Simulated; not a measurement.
# Cu2In3: results and run times by method

The system is a crystal of composition Cu2In3. A relaxation of cell and atoms at the r²SCAN level (5 atoms, 12×12×8 k mesh) needed 2.6 min, on 2 threads of an Arm Neoverse V2.

Starting cell: 5 atoms, space group P-3m1, edges of 4.504, 4.504 and 5.482 Å, angles of 90°, 90° and 120°, 19.26 Å³ per atom. Relaxation of cell and atoms, computed with an electronic-structure code. Settings: plane waves to 500 eV with PAW; a 12×12×8 k mesh; no spin polarisation. r²SCAN took 2.6 min on 2 threads of an Arm Neoverse V2. Result: relaxed volume 19.24 Å³/atom, no gap.

Starting cell: 5 atoms, space group P-3m1, edges of 4.371, 4.371 and 5.313 Å, angles of 90°, 90° and 120°, 17.58 Å³ per atom. Relaxation of cell and atoms, run with an electronic-structure code. Settings: plane waves to 420 eV with PAW; a 12×12×8 k mesh; no spin polarisation. PBEsol took 50 s on 2 threads of a virtual AMD Turin (Zen 5). Result: relaxed volume 18.92 Å³/atom, no gap.

The r²SCAN run was launched with `dft run input.yaml --threads 2 --pin off --max-ram 5120MiB --backend cpu --events-out ev --progress --plain --runs-dir out`.

Times are wall-clock times, each measured once on a host shared with other jobs, which makes it rough. The times of the program are those of a development build of December 2026. Results belong to these settings; their convergence is not shown here.
